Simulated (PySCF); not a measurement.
# What TPSS and TPSSh cost for PrBr2

PrBr2 has 3 atoms, and is taken here with a charge of +2 and with spin multiplicity 1. A run at the TPSSh level (94 basis functions) needed 7.3 s in PySCF, on 2 threads of an Arm Neoverse V2, building on an earlier run. Every run below took under ten seconds.

Neighbour distances: Pr–Br 2.48 Å. Single points with forces, run with PySCF 2.14.0. Settings: Pr lcecp-2-SVP with ECP47, Br def2-SVP (94 functions); density fitting; one f electron in the core, outside the multiplicity; started from an earlier run. Hardware for each run: 2 threads of an Arm Neoverse V2.
- TPSS: 7.1 s; energy −5186.17126 hartree, HOMO–LUMO gap 2.91 eV
- TPSSh: 7.3 s; energy −5186.16826 hartree, HOMO–LUMO gap 3.62 eV

No cost ratio is given, because of a start from an earlier run.

The TPSSh run was launched with `OMP_NUM_THREADS=2 python run.py`.

Times are wall-clock times, each measured once on a shared host, where other jobs can slow it. Results belong to these settings; their convergence is not shown here.
